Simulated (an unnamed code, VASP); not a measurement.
# TbO2: results and run times by method

The system is a crystal of composition TbO2. A run at the r²SCAN+U level (6 atoms, 6×6×5 k mesh) took 68 min in VASP, with 1 MPI rank on an Intel Xeon.

Starting cell: 3 atoms, space group I4/mmm, edges of 4.414 Å, angles of 138.4°, 138.4° and 60.3°, 12.50 Å³ per atom. Relaxation of cell and atoms, run with the unnamed code. Settings: plane waves to 690 eV with PAW (another set); an 8×8×8 k mesh; no spin polarisation; PBE. Result: relaxed volume 11.86 Å³/atom, no gap.

Another cell: 6 atoms, edges of 3.719, 3.719 and 5.248 Å, angles of 90°, 12.10 Å³ per atom. Single point with forces, stress and populations, computed with VASP 6.6.1. Settings: plane waves to 800 eV with PAW (O, Tb); a 6×6×5 k mesh; spin-polarised. r²SCAN+U (U = 4.13 eV on Tb) took 68 min with 1 MPI rank on an Intel Xeon. Result: gap 0.60 eV, pressure −0.8 GPa.

The time of r²SCAN+U includes a first step with PBE, which took 34 min.

Each step of the r²SCAN+U run was launched with `mpirun -np 1 vasp_std > vasp.out`.

Each time is the wall time of a single run on a host shared with other jobs, which makes it rough. The unnamed code was a development build of December 2026. Gaps are read on the k mesh, which can miss the band edges. Some runs may not have reached the lowest state. Results belong to these settings; their convergence is not shown here.
